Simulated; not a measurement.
# C2H3FSiZn at 2 levels of theory: results, times and hardware

C2H3FSiZn (SMILES F[SiH]1C=[CH][Zn]1) has 8 atoms, and is taken here as neutral and with spin multiplicity 1. A run at the r²SCAN-D4/def2-SVP level (106 basis functions) needed 7.8 s, on 2 threads of an AMD EPYC (Zen 3). Every run below took under a minute.

Neighbour distances include: Zn–Si 2.41 Å, Zn–C 2.07 Å, Si–F 1.64 Å, Si–C 1.92 Å. Single points, run with an electronic-structure code. Each one ran with 2 threads of an AMD EPYC (Zen 3).
- r²SCAN-D4 (def2-SVP, 106 functions; no search from other starts): 7.8 s; energy −2246.10469 hartree
- HF (STO-3G, 45 functions): 18 s; energy −2217.42365 hartree

No cost ratio is given, since the runs differ in settings. A busy host probably lengthened the run of HF/STO-3G.

The r²SCAN-D4/def2-SVP run was launched with `dft run input.yaml --threads 2 --pin off --max-ram 4350MiB --events-out events.jsonl --progress --plain --runs-dir runs`.

Times are wall-clock times, each measured once on a shared host, where other jobs can slow it. The program was a development build of December 2026, and later builds may differ in speed. Unless noted, its times include a search for a lower state from other starts. Results belong to these settings; their convergence is not shown here.
